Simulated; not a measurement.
# The cost of calculations on C2H6BFSe

C2H6BFSe has 11 atoms, and is taken here as neutral and with spin multiplicity 1. A run at the CCSD(T)/def2-TZVPP level (256 basis functions) took 2.5 min, on 4 threads of an Intel Xeon at 2.6 GHz.

Neighbour distances include: C–Se 1.94 to 2.06 Å, B–Se 2.19 Å, C–F 1.35 Å, B–C 1.54 Å. Single points, computed with an electronic-structure code. Hardware for each run: 4 threads of an Intel Xeon at 2.6 GHz.

| Method | Basis | Energy (hartree) | Correlation energy (hartree) | HOMO–LUMO gap (eV) | Dipole (D) | Wall time | Notes |
| --- | --- | --- | --- | --- | --- | --- | --- |
| PBE-D4 | def2-TZVPP (256 functions) | −2605.53245 | – | 4.98 | 2.03 | 2.5 s | also forces |
| r²SCAN-D4 | def2-TZVPP (256 functions) | −2606.01468 | – | 5.45 | 1.96 | 4.4 s | also forces |
| B3LYP-D4 | def2-TZVPP (256 functions) | −2606.18911 | – | 6.55 | 1.92 | 4.8 s | also forces |
| PBE0-D4 | def2-TZVPP (256 functions) | −2605.62471 | – | 7.03 | – | 3.1 s |  |
| ωB97X-V | def2-TZVPP (256 functions) | −2605.84636 | – | 11.39 | – | 7.5 s |  |
| B2PLYP | def2-TZVPP (256 functions) | −2605.59350 | – | – | – | 6.0 s | 13 frozen orbitals |
| MP2 | def2-QZVPP (497 functions) | −2604.63967 | −1.34233 | – | – | 25 s | 13 frozen orbitals |
| CCSD(T) | def2-TZVPP (256 functions) | −2604.30124 | −1.06031 | – | – | 2.5 min | 13 frozen orbitals |

With matching settings and hardware, r²SCAN-D4/def2-TZVPP took about 1.8 times as long as PBE-D4/def2-TZVPP, and B3LYP-D4/def2-TZVPP about 2.0 times. No ratio to PBE-D4/def2-TZVPP is drawn for the other higher levels, since the runs differ in settings.

The CCSD(T)/def2-TZVPP run was launched with `dft run in.yaml --threads 4 --pin off --events-out ev --progress --plain --max-ram 10444MiB`.

Each time is the wall time of a single run on a shared host, where other jobs can slow it. The times of the program are those of a development build of December 2026. Unless noted, its times include a search for a lower state from other starts. The results hold for the settings shown, and need not be converged.
